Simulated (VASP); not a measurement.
# What PBEsol and HSE06 cost for Mg7Cd9O16

The system is a periodic cell of composition Mg7Cd9O16. A run at the HSE06 level (64 atoms, 1×1×1 k mesh) took 8.2 min in VASP, on one NVIDIA H100 GPU and 1 MPI rank on an Intel Xeon Platinum 8481C (Sapphire Rapids).

Cell: 64 atoms, space group C2/m, edges of 9.075 Å, angles of 90°, 11.68 Å³ per atom. Single points with forces and stress, computed with VASP 6.6.1. Settings: plane waves to 520 eV with PAW (Cd, Mg, O); no spin polarisation.

| Method | k mesh | Gap (eV) | Pressure (GPa) | Largest force (eV/Å) | Wall time | Hardware | Notes |
| --- | --- | --- | --- | --- | --- | --- | --- |
| PBEsol | 1×1×1 shifted | 1.72 | 1.0 | 0.065 | 98 min | 1 MPI rank, AMD EPYC 7R13 (Zen 3) | symmetry off |
| r²SCAN | 1×1×1 | 0.83 | 1.9 | 0.129 | 23 min | 1 MPI rank, AMD EPYC 7R13 (Zen 3) |  |
| HSE06 | 1×1×1 | 1.71 | 1.4 | 0.083 | 8.2 min | 1 × NVIDIA H100 + 1 MPI rank, Intel Xeon Platinum 8481C (Sapphire Rapids) | PRECFOCK = Fast; also fields on a grid |

No ratio to PBEsol is drawn for r²SCAN or HSE06, since the runs differ in hardware or settings. The times of r²SCAN and HSE06 include a first step with PBE, which took 4.4 min and 83 s. A busy host probably lengthened the run of PBEsol.

Each step of the HSE06 run was launched with `mpirun -np 1 vasp_gam > vasp.out`.

Times are wall-clock times, each measured once on a host shared with other jobs, which makes it rough. Gaps are read on the k mesh, which can miss the band edges. Results belong to these settings; their convergence is not shown here.
